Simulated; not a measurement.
# The cost of calculations on K3BiO3

The system is a periodic cell of composition K3BiO3. A run at the r²SCAN level (28 atoms, 3×3×3 k mesh) needed 1.7 min, on 1 thread of an Arm Neoverse V2. Every run below took under five minutes.

Cell: 28 atoms, space group I-43m, edges of 9.266 Å, angles of 109.5°, 21.88 Å³ per atom. Single points with forces and stress, run with an electronic-structure code. Settings: no spin polarisation.

| Method | Basis | k mesh | Gap (eV) | Pressure (GPa) | Largest force (eV/Å) | Wall time | Hardware | Notes |
| --- | --- | --- | --- | --- | --- | --- | --- | --- |
| PBE | PAW, 420 eV | 2×2×2 | 3.12 | 1.5 | 0.151 | 19 s | 1 thread, Arm Neoverse V1 |  |
| r²SCAN | PAW, 500 eV | 3×3×3 | 3.38 | −0.5 | 0.344 | 1.7 min | 1 thread, Arm Neoverse V2 | also populations and field gradients |

No ratio is drawn from the two times, since the runs differ in hardware and settings.

The r²SCAN run was launched with `dft run input.yaml --threads 1 --pin off --max-ram 2560MiB --backend cpu --events-out ev --progress --plain --runs-dir out`.

Times are wall-clock times, each measured once on a shared host, where other jobs can slow it. The program was a development build of December 2026, and later builds may differ in speed. Gaps are read on the k mesh, which can miss the band edges. The results hold for the settings shown, and need not be converged.
